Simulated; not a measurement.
# N2HO: results and run times by method

N2HO (SMILES N=N[O-]) has 4 atoms, and is taken here with a charge of −1 and with spin multiplicity 1. A run at the CCSD(T)/def2-TZVPPD level (131 basis functions) finished in 10 s, on 2 threads of an Arm Neoverse V1. Every run below took under a minute.

Neighbour distances: N–O 1.27 Å, N–N 1.29 Å, N–H 1.03 Å. Single points, run with an electronic-structure code. Hardware for each run: 2 threads of an Arm Neoverse V1.

| Method | Basis | Energy (hartree) | Correlation energy (hartree) | HOMO–LUMO gap (eV) | Wall time | Notes |
| --- | --- | --- | --- | --- | --- | --- |
| PBE0 | def2-TZVPD (123 functions) | −185.15349 | – | 5.10 | 1.1 s | also forces |
| CCSD(T) | def2-TZVPPD (131 functions) | −185.02390 | −0.70012 | – | 10 s | 3 frozen orbitals |

No cost ratio is given, since the runs differ in settings. The highest filled level lies above zero in at least one run, where the extra charge is then held only by the finite basis.

Another geometry was used too. Neighbour distances: N–O 1.28 Å, N–N 1.30 Å, N–H 1.04 Å. Single point, computed with an electronic-structure code. Settings: def2-SVPD (71 functions); no search from other starts. r²SCAN-D4 took 0.72 s on 2 threads of an Arm Neoverse V1. Result: energy −185.05146 hartree.

The CCSD(T)/def2-TZVPPD run was launched with `dft run input.yaml --threads 2 --pin off --max-ram 4350MiB --events-out events.jsonl --progress --plain --runs-dir runs`.

Each time is the wall time of a single run on a host shared with other jobs, which makes it rough. The times of the program are those of a development build of December 2026. Unless noted, its times include a search for a lower state from other starts. The results hold for the settings shown, and need not be converged.
